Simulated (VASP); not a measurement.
# Timings for Ba3Sr: PBEsol and r²SCAN

The system is a crystal of composition Ba3Sr. A run at the r²SCAN level (4 atoms, 5×5×5 k mesh) finished in 8.6 min in VASP, with 1 MPI rank on an Intel Xeon. Every run below took under ten minutes.

Cell: 4 atoms, space group Fm-3m, edges of 7.089 Å, angles of 60°, 62.98 Å³ per atom. Single points, run with VASP 6.6.1. Settings: no spin polarisation. Each one ran with 1 MPI rank on an Intel Xeon.
- PBEsol (plane waves to 500 eV with PAW (Ba_sv, Sr_sv); 8×8×8 mesh): 4.2 min; no gap, pressure −0.9 GPa
- r²SCAN (plane waves to 550 eV with PAW (Ba_sv, Sr_sv); 5×5×5 mesh): 8.6 min; no gap, pressure 0.1 GPa

No cost ratio is given, since the runs differ in settings. The time of r²SCAN includes a first step with PBE, which took 94 s.

Each step of the r²SCAN run was launched with `mpirun -np 1 vasp_std > vasp.out`.

Times are wall-clock times, each measured once on a host shared with other jobs, which makes it rough. The results hold for the settings shown, and need not be converged.
